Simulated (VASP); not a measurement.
# What PBE and r²SCAN cost for Nb3Os

The system is a crystal of composition Nb3Os. A run at the r²SCAN level (4 atoms, 4×4×4 k mesh) took 3.1 min in VASP, with 1 MPI rank on an AMD EPYC 7R13 (Zen 3).

Cell: 4 atoms, space group Fm-3m, edges of 4.576 Å, angles of 60°, 16.94 Å³ per atom. Single points, computed with VASP 6.6.1. Settings: no spin polarisation.

| Method | Basis | k mesh | Gap (eV) | Pressure (GPa) | Wall time | Hardware |
| --- | --- | --- | --- | --- | --- | --- |
| PBE | PAW (Nb_sv, Os), 520 eV | 12×12×12 | none | −1.5 | 5.9 min | 1 MPI rank, AMD EPYC 9R45 (Zen 5) |
| r²SCAN | PAW (Nb_sv, Os), 660 eV | 4×4×4 | none | −2.4 | 3.1 min | 1 MPI rank, AMD EPYC 7R13 (Zen 3) |

No cost ratio is given, since the runs differ in hardware and settings. The time of r²SCAN includes a first step with PBE, which took 34 s.

Each step of the r²SCAN run was launched with `mpirun -np 1 vasp_std > vasp.out`.

Each time is the wall time of a single run on a host shared with other jobs, which makes it rough. The results hold for the settings shown, and need not be converged.
